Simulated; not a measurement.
# Ga7P6H20: results and run times by method

Ga7P6H20 has 33 atoms, and is taken here with a charge of −1 and with spin multiplicity 3, which need not be its ground state. A run at the PBE0-D4/def2-TZVP level (678 basis functions) took 56 s, on one NVIDIA H100 GPU and 2 threads of an AMD EPYC 7R13 (Zen 3). Every run below took under a minute.

Neighbour distances: Ga–P 2.35 to 2.45 Å, Ga–H 1.58 to 1.61 Å, P–H 1.43 to 1.44 Å. Single points, computed with an electronic-structure code. Settings: def2-TZVP (678 functions); unrestricted; no search from other starts; density fitting. Hardware for each run: one NVIDIA H100 GPU and 2 threads of an AMD EPYC 7R13 (Zen 3).

| Method | Energy (hartree) | Wall time | Notes |
| --- | --- | --- | --- |
| PBE-D4 | −15531.42333 | 56 s | started from an earlier run |
| PBE0-D4 | −15531.87582 | 56 s |  |

No ratio is drawn from the two times, since the runs differ in settings. The highest filled level lies above zero in at least one run, where the extra charge is then held only by the finite basis.

The PBE0-D4 run was launched with `dft run in.yaml --threads 2 --pin off --events-out ev --progress --plain --max-ram 32768MiB --backend cuda --devices 0, --max-vram 18GiB`.

Each time is the wall time of a single run on a host shared with other jobs, which makes it rough. Other jobs may have used the GPU too. The times of the program are those of a development build of December 2026. The results hold for the settings shown, and need not be converged.
